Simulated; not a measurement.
# C3H2FNO: results and run times by method

C3H2FNO (SMILES Fc1ncco1) has 8 atoms, and is taken here as neutral and with spin multiplicity 3, which need not be its ground state. A run at the PBE0/def2-TZVPD level (246 basis functions) needed 13 s, on 2 threads of an Arm Neoverse V2. Every run below took under a minute.

Neighbour distances include: C–F 1.30 Å, C–O 1.34 to 1.38 Å, C–N 1.28 to 1.39 Å, C–C 1.36 Å. Single point, run with an electronic-structure code. Settings: def2-TZVPD (246 functions); unrestricted. PBE0 took 13 s on 2 threads of an Arm Neoverse V2. Result: energy −344.92843 hartree.

Another geometry was used too. Neighbour distances include: C–F 1.31 Å, C–O 1.33 to 1.36 Å, C–N 1.28 to 1.37 Å, C–C 1.36 Å. Single point, computed with an electronic-structure code. Settings: def2-SVP (94 functions); unrestricted; no search from other starts. r²SCAN-D4 took 3.6 s on 2 threads of an Arm Neoverse V2. Result: energy −344.72118 hartree.

The PBE0/def2-TZVPD run was launched with `dft run input.yaml --threads 2 --pin off --max-ram 5220MiB --events-out events.jsonl --progress --plain --runs-dir runs`.

Each time is the wall time of a single run on a shared host, where other jobs can slow it. The times of the program are those of a development build of December 2026. Unless noted, its times include a search for a lower state from other starts. Results belong to these settings; their convergence is not shown here.
